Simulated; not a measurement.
# C4H8CuN2O4 at 8 levels of theory: results, times and hardware

C4H8CuN2O4 has 19 atoms, and is taken here as neutral and with spin multiplicity 2. A run at the CCSD(T)/def2-SVP level (211 basis functions) took 29 s, on one NVIDIA H100 GPU and 2 threads of an AMD EPYC 7R13 (Zen 3), building on an earlier run. Every run below took under a minute.

Neighbour distances include: Cu–O 1.89 Å, Cu–N 2.07 Å, C–O 1.21 to 1.31 Å, C–N 1.47 Å. Single points, run with an electronic-structure code. Settings: unrestricted; no search from other starts. Each run used one NVIDIA H100 GPU and 2 threads of an AMD EPYC 7R13 (Zen 3).

| Method | Basis | Energy (hartree) | Correlation energy (hartree) | Dipole (D) | Wall time | Notes |
| --- | --- | --- | --- | --- | --- | --- |
| PBE-D4 | def2-TZVP (403 functions) | −2207.62977 | – | 15.87 | 3.3 s | density fitting; started from an earlier run; also forces |
| r²SCAN-D4 | def2-TZVP (403 functions) | −2208.19361 | – | – | 3.5 s | density fitting; started from an earlier run |
| B3LYP-D4 | def2-TZVP (403 functions) | −2208.55324 | – | – | 3.6 s | density fitting; started from an earlier run |
| PBE0-D4 | def2-TZVP (403 functions) | −2207.61947 | – | – | 3.0 s | density fitting; started from an earlier run |
| ωB97M-V | def2-SVPD (310 functions) | −2207.36227 | – | – | 5.5 s | density fitting |
| MP2 | def2-TZVP (403 functions) | −2206.08060 | −2.33167 | – | 6.5 s | 19 frozen orbitals; started from an earlier run |
| RPA@PBE | def2-TZVP (403 functions) | −2207.11973 | −3.62269 | – | 11 s | 19 frozen orbitals; started from an earlier run |
| CCSD(T) | def2-SVP (211 functions) | −2204.81592 | −1.95835 | – | 29 s | 19 frozen orbitals; started from an earlier run |

No ratio to PBE-D4/def2-TZVP is drawn for the higher levels, since the runs differ in settings.

The CCSD(T)/def2-SVP run was launched with `dft run in.yaml --threads 2 --pin off --events-out ev --progress --plain --max-ram 22528MiB --backend cuda --devices 0, --max-vram 18GiB`.

Each time is the wall time of a single run on a host shared with other jobs, which makes it rough. Other jobs may have used the GPU too. The program was a development build of December 2026, and later builds may differ in speed. The results hold for the settings shown, and need not be converged.
